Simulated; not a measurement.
# CaGa11O17 at 3 levels of theory: results, times and hardware

The system is a supercell of composition CaGa11O17. A run at the HSE06 level (29 atoms, 1×1×1 shifted k mesh) took 24 s, on 8 threads of an AMD EPYC 9R45 (Zen 5), building on an earlier run. Every run below took under a minute.

Cell: 29 atoms, edges of 9.250, 5.877 and 6.416 Å, angles of 103.3°, 103.9° and 90°, 11.34 Å³ per atom. Single points with forces, run with an electronic-structure code. Settings: a 1×1×1 shifted k mesh; spin-polarised; total moment held. Each run used 8 threads of an AMD EPYC 9R45 (Zen 5).
- PBE (plane waves to 550 eV with PAW (an earlier set)): 2.5 s; gap 0.89 eV, largest force 0.026 eV/Å, net moment 1.00 μB
- r²SCAN (plane waves to 500 eV with PAW (an earlier set)): 3.7 s; gap 1.37 eV, largest force 0.358 eV/Å, net moment 1.00 μB
- HSE06 (plane waves to 420 eV with PAW (an earlier set); started from an earlier run; also populations, field gradients and analysis of states): 24 s; gap 2.03 eV, largest force 0.521 eV/Å, net moment 1.00 μB

No ratio to PBE is drawn for r²SCAN or HSE06, since the runs differ in settings. At one k point in this cell, the results of HSE06 may be off.

The HSE06 run was launched with `dft run input.yaml --threads 8 --pin off --max-ram 18841MiB --backend cpu --events-out ev --progress --plain --runs-dir out`.

Each time is the wall time of a single run on a host shared with other jobs, which makes it rough. The times of the program are those of a development build of December 2026. With spin, its times can include a search for a lower state. Gaps lie between the cell's highest filled and lowest empty level on the k mesh. The 1×1×1 mesh is coarse, and a denser one would cost more. Results belong to these settings; their convergence is not shown here.
